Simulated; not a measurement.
# The cost of calculations on CH5GaS

CH5GaS (SMILES [CH3][GaH][SH]) has 8 atoms, and is taken here as neutral and with spin multiplicity 3, which need not be its ground state. A run at the PBE0/def2-TZVPD level (182 basis functions) took 91 s, on 2 threads of an Intel Xeon at 2.5 GHz (Skylake/Cascade Lake). Every run below took under five minutes.

Neighbour distances include: Ga–S 2.21 Å, Ga–C 1.96 Å, Ga–H 1.57 Å, S–H 1.35 Å. Single point, run with an electronic-structure code. Settings: def2-TZVPD (182 functions); unrestricted. PBE0 took 91 s on 2 threads of an Intel Xeon at 2.5 GHz (Skylake/Cascade Lake). Result: energy −2363.59847 hartree.

Another geometry was used too. Neighbour distances include: Ga–S 2.21 Å, Ga–C 1.96 Å, Ga–H 1.56 Å, S–H 1.34 Å. Single point, run with an electronic-structure code. Settings: pcseg-3 (357 functions); unrestricted. SVWN5 took 20 s on 2 threads of an AMD EPYC 7R32 (Zen 2). Result: energy −2359.35251 hartree.

The PBE0/def2-TZVPD run was launched with `dft run input.yaml --threads 2 --pin off --max-ram 4350MiB --events-out events.jsonl --progress --plain --runs-dir runs`.

Each time is the wall time of a single run on a host shared with other jobs, which makes it rough. The program was a development build of December 2026, and later builds may differ in speed. Unless noted, its times include a search for a lower state from other starts. The results hold for the settings shown, and need not be converged.
